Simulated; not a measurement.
LiBPH: results and run times by method

LiBPH has 4 atoms, and is taken here as neutral and with spin multiplicity 1. A run at the CCSD(T)/def2-TZVPP level (106 basis functions) finished in 2.7 s, on 1 thread of an Arm Neoverse V1. Every run below took under ten seconds.

Neighbour distances: B–P 1.73 Å, Li–B 2.13 Å, P–H 1.51 Å. Single points, computed with an electronic-structure code. Each run used 1 thread of an Arm Neoverse V1.

Method   Basis                       Energy (hartree)  Correlation energy (hartree)  HOMO–LUMO gap (eV)  Dipole (D)  Wall time  Notes
PBE0     def2-TZVPD (106 functions)  −374.08424        –                             4.35                7.63        2.0 s      also forces
CCSD(T)  def2-TZVPP (106 functions)  −373.72791        −0.33143                      –                   –           2.7 s      6 frozen orbitals

No cost ratio is given, since the runs differ in settings.

Another geometry was used too. Neighbour distances: B–P 1.72 Å, Li–B 1.99 Å, P–H 1.37 Å. Single point, computed with an electronic-structure code. Settings: def2-SVP (46 functions); no search from other starts. r²SCAN-D4 took 1.1 s on 1 thread of an Arm Neoverse V1. Result: energy −374.05307 hartree.

The CCSD(T)/def2-TZVPP run was launched with:
    dft run input.yaml --threads 1 --pin off --max-ram 2610MiB --events-out events.jsonl --progress --plain --runs-dir runs

Times are wall-clock times, each measured once on a shared host, where other jobs can slow it. The times of the program are those of a development build of December 2026. Unless noted, its times include a search for a lower state from other starts. The results hold for the settings shown, and need not be converged.
